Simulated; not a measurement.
# HgS at 2 levels of theory: results, times and hardware

The system is a crystal of composition HgS. A relaxation of cell and atoms at the HSE06 level (4 atoms, 6×6×2 k mesh) needed 2.3 min, on 2 threads of an Arm Neoverse V1.

Starting cell: 4 atoms, space group P6_3mc, edges of 4.196, 4.196 and 6.844 Å, angles of 90°, 90° and 120°, 26.08 Å³ per atom. Relaxations of cell and atoms, computed with an electronic-structure code. Settings: no spin polarisation.

| Method | Basis | k mesh | Relaxed volume (Å³/atom) | Gap (eV) | Wall time | Hardware |
| --- | --- | --- | --- | --- | --- | --- |
| r²SCAN | PAW, 500 eV | 12×12×6 | 26.05 | none | 2.4 min | 1 thread, AMD EPYC 7R43 (Zen 3) |
| HSE06 | PAW, 420 eV | 6×6×2 | 25.96 | 0.45 | 2.3 min | 2 threads, Arm Neoverse V1 |

No ratio is drawn from the two times, since the runs differ in hardware and settings.

The HSE06 run was launched with `dft run input.yaml --threads 2 --pin off --max-ram 2211MiB --backend cpu --events-out ev --progress --plain --runs-dir out`.

Each time is the wall time of a single run on a shared host, where other jobs can slow it. The program was a development build of December 2026, and later builds may differ in speed. Gaps are read on the k mesh, which can miss the band edges. Results belong to these settings; their convergence is not shown here.
